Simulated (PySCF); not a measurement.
# The cost of calculations on AlSiH5S2O

AlSiH5S2O (SMILES [SiH3][O][Al]([SH])[SH]) has 10 atoms, and is taken here as neutral and with spin multiplicity 1. A run at the B3LYP/6-31+G* level (116 basis functions) took 1.8 min in PySCF, on 1 thread of an Intel Xeon at 2.7 GHz. Every run below took under ten minutes.

Neighbour distances include: Al–S 2.17 Å, Si–O 1.63 Å, Al–O 1.67 Å, S–H 1.34 Å. Single points with forces, computed with PySCF 2.14.0. Each one ran with 1 thread of an Intel Xeon at 2.7 GHz.

| Method | Basis | Energy (hartree) | HOMO–LUMO gap (eV) | Dipole (D) | Wall time |
| --- | --- | --- | --- | --- | --- |
| BLYP | def2-TZVP (209 functions) | −1406.78317 | 4.83 | 1.34 | 6.6 min |
| HF | def2-SVP (111 functions) | −1403.41235 | 12.77 | 2.26 | 18 s |
| B3LYP | 6-31+G* (116 functions) | −1406.71859 | 6.11 | 2.17 | 1.8 min |
| PBE0 | def2-SVP (111 functions) | −1405.64410 | 7.03 | 2.01 | 62 s |

With matching settings and hardware, PBE0/def2-SVP took about 3.5 times as long as HF/def2-SVP. No ratio to HF/def2-SVP is drawn for B3LYP/6-31+G*, since the runs differ in settings.

The B3LYP/6-31+G* run was launched with `OMP_NUM_THREADS=1 python run.py`.

Each time is the wall time of a single run on a host shared with other jobs, which makes it rough. The results hold for the settings shown, and need not be converged.
